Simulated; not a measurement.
# Mg3O3 at 6 levels of theory: results, times and hardware

Mg3O3 has 6 atoms, and is taken here as neutral and with spin multiplicity 1. A run at the CCSD(T)/def2-SVP level (96 basis functions) finished in 11 s, on 4 threads of an Arm Neoverse V2, building on an earlier run. Every run below took under a minute.

Neighbour distances: Mg–Mg 2.69 to 2.79 Å, Mg–O 1.93 to 2.05 Å, O–O 1.51 Å. Single points, run with an electronic-structure code. Settings: no search from other starts; started from an earlier run. Each one ran with 4 threads of an Arm Neoverse V2.
- PBE-D4 (def2-TZVP, 189 functions; also forces): 2.1 s; energy −825.45935 hartree, HOMO–LUMO gap 0.98 eV, dipole 1.78 D
- r²SCAN-D4 (def2-TZVP, 189 functions): 3.6 s; energy −825.86014 hartree, HOMO–LUMO gap 1.05 eV
- BHLYP-D4 (def2-TZVP, 189 functions): 2.7 s; energy −825.91705 hartree, HOMO–LUMO gap 2.75 eV
- PBE0-D4 (def2-TZVP, 189 functions): 2.6 s; energy −825.47994 hartree, HOMO–LUMO gap 1.92 eV
- ωB97X-V (def2-TZVP, 189 functions): 7.5 s; energy −825.83013 hartree, HOMO–LUMO gap 4.56 eV
- CCSD(T) (def2-SVP, 96 functions; 6 frozen orbitals): 11 s; energy −823.72259 hartree, correlation energy −0.72892 hartree

No ratio to PBE-D4/def2-TZVP is drawn for the higher levels, since the runs differ in settings.

The CCSD(T)/def2-SVP run was launched with `dft run in.yaml --threads 4 --pin off --events-out ev --progress --plain --max-ram 3916MiB`.

Times are wall-clock times, each measured once on a shared host, where other jobs can slow it. The program was a development build of December 2026, and later builds may differ in speed. Results belong to these settings; their convergence is not shown here.
